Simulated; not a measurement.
# Ga3SbP2 at 4 levels of theory: results, times and hardware

The system is a crystal of composition Ga3SbP2. A run at the HSE06 level (6 atoms, 4×4×4 k mesh) needed 2.5 min, on 4 threads of an Arm Neoverse V2. Every run below took under five minutes.

Cell: 6 atoms, space group Imm2, edges of 6.945 Å, angles of 146.4°, 60° and 131.8°, 22.80 Å³ per atom. Single points with forces, stress and bands on a path, computed with an electronic-structure code. Settings: no spin polarisation. Hardware for each run: 4 threads of an Arm Neoverse V2.
- PBE (plane waves to 420 eV with PAW; 8×8×8 mesh): 19 s; gap 0.65 eV, pressure 2.2 GPa, largest force 0.062 eV/Å
- r²SCAN (plane waves to 500 eV with PAW; 8×8×8 mesh; also fields on a grid): 30 s; gap 1.03 eV, pressure 0.0 GPa, largest force 0.005 eV/Å
- HSE06 (plane waves to 420 eV with PAW; 4×4×4 mesh; also fields on a grid): 2.5 min; gap 1.44 eV, pressure 0.4 GPa, largest force 0.022 eV/Å
- PBE0 (plane waves to 420 eV with PAW; 4×4×4 mesh): 2.5 min; gap 2.09 eV, pressure 0.2 GPa, largest force 0.023 eV/Å

No ratio to PBE is drawn for r²SCAN, HSE06 or PBE0, since the runs differ in settings.

Starting cell: 6 atoms, space group Imm2, edges of 7.018 Å, angles of 146.4°, 60° and 131.8°, 23.54 Å³ per atom. Relaxation of cell and atoms, computed with an electronic-structure code. Settings: plane waves to 500 eV with PAW; an 8×8×8 k mesh; no spin polarisation. r²SCAN took 1.7 min on 4 threads of an Arm Neoverse V2. Result: relaxed volume 22.80 Å³/atom, gap 1.03 eV.

The HSE06 run was launched with `dft run input.yaml --threads 4 --pin off --max-ram 6451MiB --backend cpu --events-out ev --progress --plain --runs-dir out`.

Times are wall-clock times, each measured once on a host shared with other jobs, which makes it rough. The times of the program are those of a development build of December 2026. Gaps are read on the k mesh, which can miss the band edges. The results hold for the settings shown, and need not be converged.
